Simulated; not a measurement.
# How long does CCSD(T) take for CH3OTe?

CH3OTe has 6 atoms, and is taken here with a charge of −1 and with spin multiplicity 1. A run at the CCSD(T)/def2-TZVPPD level (187 basis functions) needed 2.0 min, on 2 threads of an Arm Neoverse V1. Every run below took under five minutes.

Neighbour distances: Te–O 2.13 Å, C–Te 1.98 Å, O–H 0.96 Å, C–H 1.09 Å. Single points, run with an electronic-structure code. Settings: def2-TZVPPD (187 functions); core potential. Each one ran with 2 threads of an Arm Neoverse V1.
- PBE-D4: 2.6 s; energy −383.07378 hartree
- r²SCAN-D4: 5.5 s; energy −383.24550 hartree
- B3LYP-D4: 3.9 s; energy −383.30452 hartree
- PBE0-D4: 4.4 s; energy −383.08305 hartree, HOMO–LUMO gap 4.03 eV
- ωB97M-V: 14 s; energy −383.12400 hartree
- CCSD(T) (6 frozen orbitals): 2.0 min; energy −382.41011 hartree, correlation energy −0.93695 hartree

With matching settings and hardware, r²SCAN-D4 took about 2.2 times as long as PBE-D4, ωB97M-V about 5.3 times and CCSD(T) about 46 times.

The CCSD(T) run was launched with `dft run in.yaml --threads 2 --pin off --events-out ev --progress --plain --max-ram 4352MiB`.

Times are wall-clock times, each measured once on a shared host, where other jobs can slow it. The program was a development build of December 2026, and later builds may differ in speed. Unless noted, its times include a search for a lower state from other starts. The results hold for the settings shown, and need not be converged.
